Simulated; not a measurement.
# Timings for C2H6AlB: PBE, CCSD(T) and more

C2H6AlB has 10 atoms, and is taken here as neutral and with spin multiplicity 1. A run at the CCSD(T)/def2-TZVPP level (219 basis functions) took 67 s, on 2 threads of an Arm Neoverse V2.

Neighbour distances include: Al–C 1.95 Å, Al–B 2.08 Å, B–C 1.39 Å, Al–H 1.59 Å. Single points, run with an electronic-structure code. Settings: def2-TZVPP (219 functions). Each one ran with 2 threads of an Arm Neoverse V2.

| Method | Energy (hartree) | Correlation energy (hartree) | HOMO–LUMO gap (eV) | Wall time | Notes |
| --- | --- | --- | --- | --- | --- |
| PBE-D4 | −346.78456 | – | – | 2.4 s |  |
| r²SCAN-D4 | −346.98033 | – | – | 4.8 s |  |
| B3LYP-D4 | −347.12481 | – | – | 2.9 s |  |
| PBE0-D4 | −346.82633 | – | 4.99 | 3.1 s |  |
| ωB97M-V | −346.99613 | – | – | 9.5 s |  |
| CCSD(T) | −346.38941 | −0.57726 | – | 67 s | 8 frozen orbitals |

With matching settings and hardware, r²SCAN-D4 took about 2.0 times as long as PBE-D4, ωB97M-V about 4.0 times and CCSD(T) about 28 times.

The CCSD(T) run was launched with `dft run in.yaml --threads 2 --pin off --events-out ev --progress --plain --max-ram 4352MiB`.

Times are wall-clock times, each measured once on a host shared with other jobs, which makes it rough. The times of the program are those of a development build of December 2026. Unless noted, its times include a search for a lower state from other starts. Results belong to these settings; their convergence is not shown here.
